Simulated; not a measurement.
# Timings for Sc5Pd4Si6: PBE, r²SCAN and more

The system is a crystal of composition Sc5Pd4Si6. A relaxation of cell and atoms at the r²SCAN level (15 atoms, 2×2×2 k mesh) needed 33 s, on 6 threads of an Intel Xeon Platinum 8375C (Ice Lake). Every run below took under a minute.

Starting cell: 15 atoms, space group Immm, edges of 8.344 Å, angles of 152.4°, 110.9° and 75.9°, 16.50 Å³ per atom. Relaxations of cell and atoms, computed with an electronic-structure code. Settings: a 2×2×2 k mesh; no spin polarisation. Each one ran with 6 threads of an Intel Xeon Platinum 8375C (Ice Lake).

| Method | Basis | Relaxed volume (Å³/atom) | Gap (eV) | Wall time |
| --- | --- | --- | --- | --- |
| LDA | PAW (an earlier set), 420 eV | 15.75 | none | 12 s |
| PBE | PAW (an earlier set), 420 eV | 16.72 | none | 13 s |
| r²SCAN | PAW (an earlier set), 500 eV | 16.55 | none | 33 s |

No ratio to PBE is drawn for r²SCAN, since the runs differ in settings.

The r²SCAN run was launched with `dft run input.yaml --threads 6 --pin off --max-ram 14336MiB --backend cpu --events-out ev --progress --plain --runs-dir out`.

Times are wall-clock times, each measured once on a host shared with other jobs, which makes it rough. The times of the program are those of a development build of December 2026. The 2×2×2 mesh is coarse, and a denser one would cost more. The results hold for the settings shown, and need not be converged.
